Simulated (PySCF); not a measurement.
# C4H6Cl3N: results and run times by method

C4H6Cl3N (SMILES [H]N=C(C)CC(Cl)(Cl)Cl) has 14 atoms, and is taken here as neutral and with spin multiplicity 1. An NMR calculation at the PBE0/pcSseg-1 level (187 basis functions) needed 35 s in PySCF, on 1 thread of an Arm Neoverse V1.

Neighbour distances include: C–Cl 1.78 to 1.79 Å, C–N 1.26 Å, C–C 1.50 to 1.52 Å, N–H 1.02 Å. NMR calculations with field gradients, run with PySCF 2.14.0 (with in-house routines). Settings: density fitting. Each one ran with 1 thread of an Arm Neoverse V1.
- BP86 (6-311G**, 204 functions; also a triplet excitation): 46 s; mean C shielding 84.8 ppm, mean H shielding 27.97 ppm, HOMO–LUMO gap 4.09 eV
- LC-ωPBE (pcSseg-1, 187 functions): 48 s; mean C shielding 93.4 ppm, mean H shielding 27.73 ppm, HOMO–LUMO gap 12.10 eV
- PBE0 (pcSseg-1, 187 functions; also fields on a grid): 35 s; mean C shielding 86.6 ppm, mean H shielding 27.57 ppm, HOMO–LUMO gap 6.79 eV

No ratio to BP86/6-311G** is drawn for LC-ωPBE/pcSseg-1 or PBE0/pcSseg-1, since the runs differ in settings.

Times are wall-clock times, each measured once on a shared host, where other jobs can slow it. Results belong to these settings; their convergence is not shown here.
